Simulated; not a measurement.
Ca5Pb3S8 at 2 levels of theory: results, times and hardware

The system is a periodic cell of composition Ca5Pb3S8. A run at the HSE06 level (64 atoms, 1×1×1 shifted k mesh) took 24 s, on one NVIDIA GB200 GPU and 8 threads of an Arm Neoverse V2. Every run below took under a minute.

Cell: 64 atoms, space group P1, edges of 11.500 Å, angles of 90°, 23.76 Å³ per atom. Single point with forces, populations and analysis of states, run with an electronic-structure code. Settings: plane waves to 420 eV with PAW; a 1×1×1 shifted k mesh; no spin polarisation; symmetry off. HSE06 took 24 s on one NVIDIA GB200 GPU and 8 threads of an Arm Neoverse V2. Result: gap 3.24 eV, largest force 0.034 eV/Å.

Starting cell: 64 atoms, space group P1, edges of 11.469 Å, angles of 90°, 23.57 Å³ per atom. Relaxation of the atoms and part of the cell, run with an electronic-structure code. Further output: populations. Settings: plane waves to 420 eV with PAW; a 1×1×1 shifted k mesh; no spin polarisation; symmetry off. PBEsol took 5.9 s on one NVIDIA GB200 GPU and 8 threads of an Arm Neoverse V2. Result: relaxed volume 23.76 Å³/atom, gap 2.46 eV.

The HSE06 run was launched with:
    dft run in.yaml --threads 8 --pin off --max-ram 118750MiB --runs-dir r --events-out ev --progress --plain --backend cuda --devices 0, --max-vram 170GiB

Each time is the wall time of a single run on a host shared with other jobs, which makes it rough. Other jobs may have used the GPU too. The program was a development build of December 2026, and later builds may differ in speed. Gaps are read on the k mesh, which can miss the band edges. Results belong to these settings; their convergence is not shown here.
